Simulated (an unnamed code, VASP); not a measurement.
# Timings for ZrP: PBE, HSE06 and more

The system is a periodic cell of composition ZrP. A relaxation of cell and atoms at the HSE06 level (2 atoms, 4×4×4 k mesh) needed 3.6 min in the unnamed code, on one NVIDIA H100 GPU and 2 threads of an AMD EPYC 7R13 (Zen 3).

Starting cell: 2 atoms, edges of 3.904, 3.904 and 3.290 Å, angles of 90°, 90° and 118.6°, 22.01 Å³ per atom. Relaxations of cell and atoms, run with the unnamed code. Settings: plane waves to 420 eV with PAW; no spin polarisation.

| Method | k mesh | Relaxed volume (Å³/atom) | Gap (eV) | Wall time | Hardware |
| --- | --- | --- | --- | --- | --- |
| PBE | 8×8×8 | 21.17 | none | 1.7 min | 2 threads, Arm Neoverse V2 |
| revPBE-D4 | 8×8×8 | 20.42 | none | 92 s | 2 threads, Arm Neoverse V2 |
| HSE06 | 4×4×4 | 20.51 | none | 3.6 min | 1 × NVIDIA H100 + 2 threads, AMD EPYC 7R13 (Zen 3) |

No ratio to PBE is drawn for HSE06, since the runs differ in hardware and settings.

The cell is the same as at the start above. Single points with forces and stress, computed with VASP 6.6.1. Settings: a 4×4×4 k mesh; no spin polarisation.

| Method | Basis | Gap (eV) | Pressure (GPa) | Largest force (eV/Å) | Hardware |
| --- | --- | --- | --- | --- | --- |
| PBE | PAW (P_GW, Zr_sv_GW), 350 eV | none | – | 3.447 | 1 MPI rank, Intel Xeon 6975P-C (Granite Rapids) |
| HF | PAW (P, Zr_sv), 400 eV | none | 134.1 | 3.257 | 1 MPI rank, AMD EPYC 7R13 (Zen 3) |
| PBE0 | PAW (P, Zr_sv), 400 eV | none | 127.3 | 3.202 | 1 MPI rank, AMD EPYC 9R14 (Zen 4) |

The forces show that the atoms are well away from equilibrium.

The cell is the same as above. Single points with forces and stress, computed with the unnamed code. Settings: no spin polarisation.

| Method | Basis | k mesh | Gap (eV) | Pressure (GPa) | Largest force (eV/Å) | Wall time | Hardware | Notes |
| --- | --- | --- | --- | --- | --- | --- | --- | --- |
| PBE | PAW, 420 eV | 6×6×6 | none | 131.7 | 3.502 | 2.0 s | 1 thread, Intel Xeon Platinum 8581C (Emerald Rapids) |  |
| r²SCAN | PAW, 500 eV | 8×8×8 | none | 131.0 | 3.513 | 21 s | 2 threads, Arm Neoverse V1 | also bands on a path and band characters |

No ratio is drawn from the two times, since the runs differ in hardware and settings. The forces show that the atoms are well away from equilibrium.

The r²SCAN run was launched with `dft run input.yaml --threads 2 --pin off --max-ram 5632MiB --backend cpu --events-out ev --progress --plain --runs-dir out`.

Each time is the wall time of a single run on a shared host, where other jobs can slow it. Other jobs may have used the GPU too. The times of the unnamed code are those of a development build of December 2026. The 4×4×4 mesh is coarse, and a denser one would cost more. The results hold for the settings shown, and need not be converged.
